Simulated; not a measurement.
# Timings for C5H6ClFO: HF and r²SCAN

C5H6ClFO (SMILES CC(C=O)=C(Cl)CF) has 14 atoms, and is taken here as neutral and with spin multiplicity 1. A run at the r²SCAN-D4/def2-SVP level (146 basis functions) finished in 1.9 s, on 4 threads of an Arm Neoverse V2.

Neighbour distances include: C–Cl 1.71 Å, C–F 1.37 Å, C–O 1.21 Å, C–C 1.35 to 1.50 Å. Single points, run with an electronic-structure code. Hardware for each run: 4 threads of an Arm Neoverse V2.

| Method | Basis | Energy (hartree) | Wall time | Notes |
| --- | --- | --- | --- | --- |
| r²SCAN-D4 | def2-SVP (146 functions) | −828.72972 | 1.9 s | no search from other starts |
| HF | STO-3G (50 functions) | −816.90905 | 0.18 s |  |

No cost ratio is given, since the runs differ in settings.

The r²SCAN-D4/def2-SVP run was launched with `dft run input.yaml --threads 4 --pin off --max-ram 7830MiB --events-out events.jsonl --progress --plain --runs-dir runs`.

Times are wall-clock times, each measured once on a host shared with other jobs, which makes it rough. The times of the program are those of a development build of December 2026. Unless noted, its times include a search for a lower state from other starts. The results hold for the settings shown, and need not be converged.
